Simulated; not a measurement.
# Si24AsH34 at 8 levels of theory: results, times and hardware

Si24AsH34 has 59 atoms, and is taken here with a charge of −1 and with spin multiplicity 1. A run at the RPA@PBE/def2-SVP level (634 basis functions) took 14 s, on one NVIDIA H100 GPU and 4 threads of an AMD EPYC 7R13 (Zen 3), building on an earlier run. Every run below took under a minute.

Neighbour distances: Si–As 2.36 Å, Si–Si 2.35 to 2.41 Å, Si–H 1.49 to 1.53 Å. Single points, computed with an electronic-structure code. Settings: no search from other starts. Each one ran with one NVIDIA H100 GPU and 4 threads of an AMD EPYC 7R13 (Zen 3).

| Method | Basis | Energy (hartree) | Correlation energy (hartree) | HOMO–LUMO gap (eV) | Wall time | Notes |
| --- | --- | --- | --- | --- | --- | --- |
| PBE-D4 | def2-TZVP (1140 functions) | −9200.92709 | – | 1.99 | 9.5 s | density fitting; started from an earlier run |
| r²SCAN-D4 | def2-TZVP (1140 functions) | −9204.12718 | – | 2.21 | 13 s | density fitting; started from an earlier run; also forces |
| HF | 6-31G (407 functions) | −9186.96844 | – | 8.20 | 2.5 s | density fitting |
| B3LYP-D4 | 6-31G (407 functions) | −9203.84157 | – | 3.43 | 4.7 s | density fitting |
| BHLYP-D4 | def2-TZVP (1140 functions) | −9204.82087 | – | 4.89 | 9.5 s | density fitting; started from an earlier run |
| PBE0-D4 | def2-TZVP (1140 functions) | −9201.67901 | – | 3.36 | 9.1 s | density fitting; started from an earlier run |
| MP2 | def2-SVP (634 functions) | −9188.72287 | −2.62974 | – | 9.5 s | 129 frozen orbitals; started from an earlier run |
| RPA@PBE | def2-SVP (634 functions) | −9190.61115 | −4.82226 | – | 14 s | 129 frozen orbitals; started from an earlier run |

No ratio to PBE-D4/def2-TZVP is drawn for the higher levels, because of different settings or a start from an earlier run.

The RPA@PBE/def2-SVP run was launched with `dft run in.yaml --threads 4 --pin off --events-out ev --progress --plain --max-ram 46080MiB --backend cuda --devices 0, --max-vram 37GiB`.

Times are wall-clock times, each measured once on a host shared with other jobs, which makes it rough. Other jobs may have used the GPU too. The program was a development build of December 2026, and later builds may differ in speed. The results hold for the settings shown, and need not be converged.
